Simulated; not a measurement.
GaGeSi2NH10: results and run times by method

GaGeSi2NH10 has 15 atoms, and is taken here with a charge of +1 and with spin multiplicity 2. A run at the CCSD(T)/def2-TZVPP level (351 basis functions) finished in 2.1 min, on one NVIDIA H100 GPU and 2 threads of an AMD EPYC 7R13 (Zen 3).

Neighbour distances include: Ge–Si 2.38 Å, Ga–N 1.85 Å, Si–Si 2.35 Å, Si–N 1.72 Å. Single points, computed with an electronic-structure code. Settings: unrestricted. Hardware for each run: one NVIDIA H100 GPU and 2 threads of an AMD EPYC 7R13 (Zen 3).

Method     Basis                       Energy (hartree)  Correlation energy (hartree)  Wall time  Notes
PBE-D4     def2-TZVPP (351 functions)  −4640.38091       –                             6.0 s
r²SCAN-D4  def2-TZVPP (351 functions)  −4641.25656       –                             7.5 s
B3LYP-D4   def2-TZVPP (351 functions)  −4641.52407       –                             5.5 s
PBE0-D4    def2-TZVPP (351 functions)  −4640.53527       –                             5.5 s
ωB97M-V    def2-TZVPP (351 functions)  −4641.03238       –                             8.1 s
B2PLYP     def2-TZVPP (351 functions)  −4640.31390       –                             5.5 s      29 frozen orbitals
MP2        def2-QZVPP (675 functions)  −4638.08772       −1.45225                      49 s       29 frozen orbitals
CCSD(T)    def2-TZVPP (351 functions)  −4637.55402       −1.02283                      2.1 min    29 frozen orbitals

No ratio to PBE-D4/def2-TZVPP is drawn for the higher levels, because of different settings or searches for a lower state.

The CCSD(T)/def2-TZVPP run was launched with:
    dft run in.yaml --threads 2 --pin off --events-out ev --progress --plain --max-ram 22528MiB --backend cuda --devices 0, --max-vram 18GiB

Each time is the wall time of a single run on a shared host, where other jobs can slow it. Other jobs may have used the GPU too. The program was a development build of December 2026, and later builds may differ in speed. Unless noted, its times include a search for a lower state from other starts. Results belong to these settings; their convergence is not shown here.
